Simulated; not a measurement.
# What PBE and B2PLYP cost for Hf4B4

Hf4B4 has 8 atoms, and is taken here as neutral and with spin multiplicity 1. A run at the B2PLYP/def2-TZVP level (284 basis functions) finished in 22 s, on 4 threads of an Arm Neoverse V2, building on an earlier run. Every run below took under five minutes.

Neighbour distances: Hf–Hf 2.76 to 3.21 Å, Hf–B 2.18 to 2.38 Å, B–B 1.55 to 1.63 Å. Single points, computed with an electronic-structure code. Settings: def2-TZVP (284 functions); no search from other starts; core potential; started from an earlier run. Each one ran with 4 threads of an Arm Neoverse V2.
- PBE-D4 (also forces): 9.0 s; energy −291.23832 hartree, HOMO–LUMO gap 0.38 eV, dipole 1.44 D
- r²SCAN-D4: 17 s; energy −291.27840 hartree, HOMO–LUMO gap 0.52 eV
- PBE0-D4: 15 s; energy −291.06851 hartree, HOMO–LUMO gap 1.61 eV
- ωB97M-V: 2.9 min; energy −290.82307 hartree, HOMO–LUMO gap 4.59 eV
- ωB97X-V: 2.4 min; energy −291.01715 hartree, HOMO–LUMO gap 4.65 eV
- B2PLYP (4 frozen orbitals): 22 s; energy −290.72635 hartree

No ratio to PBE-D4 is drawn for the higher levels, since the runs differ in settings.

The B2PLYP run was launched with `dft run in.yaml --threads 4 --pin off --events-out ev --progress --plain --max-ram 4787MiB`.

Times are wall-clock times, each measured once on a shared host, where other jobs can slow it. The times of the program are those of a development build of December 2026. The results hold for the settings shown, and need not be converged.
